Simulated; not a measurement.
# How long does CCSD(T) take for BSi2NH7F?

BSi2NH7F (SMILES N[SiH]([SiH3])BF) has 12 atoms, and is taken here as neutral and with spin multiplicity 1. A run at the CCSD(T)/def2-TZVPP level (275 basis functions) needed 3.4 min, on 4 threads of an Arm Neoverse V2. Every run below took under five minutes.

Neighbour distances include: Si–Si 2.36 Å, Si–N 1.73 Å, B–Si 2.02 Å, B–F 1.33 Å. Single points, computed with an electronic-structure code. Each one ran with 4 threads of an Arm Neoverse V2.

| Method | Basis | Energy (hartree) | Correlation energy (hartree) | HOMO–LUMO gap (eV) | Dipole (D) | Wall time | Notes |
| --- | --- | --- | --- | --- | --- | --- | --- |
| PBE-D4 | def2-TZVPP (275 functions) | −762.28431 | – | 3.14 | 1.12 | 2.7 s | also forces |
| r²SCAN-D4 | def2-TZVPP (275 functions) | −762.64741 | – | 3.67 | 1.09 | 5.0 s | also forces |
| B3LYP-D4 | def2-TZVPP (275 functions) | −762.86036 | – | 4.90 | 1.00 | 6.0 s | also forces |
| PBE0-D4 | def2-TZVPP (275 functions) | −762.35463 | – | 5.30 | – | 3.6 s |  |
| ωB97X-V | def2-TZVPP (275 functions) | −762.64342 | – | 9.75 | – | 8.5 s |  |
| B2PLYP | def2-TZVPP (275 functions) | −762.42175 | – | – | – | 6.5 s | 13 frozen orbitals |
| MP2 | def2-QZVPP (521 functions) | −761.57278 | −0.87336 | – | – | 36 s | 13 frozen orbitals |
| CCSD(T) | def2-TZVPP (275 functions) | −761.56822 | −0.89528 | – | – | 3.4 min | 13 frozen orbitals |

On like hardware and at like settings, r²SCAN-D4/def2-TZVPP took about 1.8 times as long as PBE-D4/def2-TZVPP, and B3LYP-D4/def2-TZVPP about 2.2 times. No ratio to PBE-D4/def2-TZVPP is drawn for the other higher levels, since the runs differ in settings.

The CCSD(T)/def2-TZVPP run was launched with `dft run in.yaml --threads 4 --pin off --events-out ev --progress --plain --max-ram 10444MiB`.

Each time is the wall time of a single run on a shared host, where other jobs can slow it. The program was a development build of December 2026, and later builds may differ in speed. Unless noted, its times include a search for a lower state from other starts. Results belong to these settings; their convergence is not shown here.
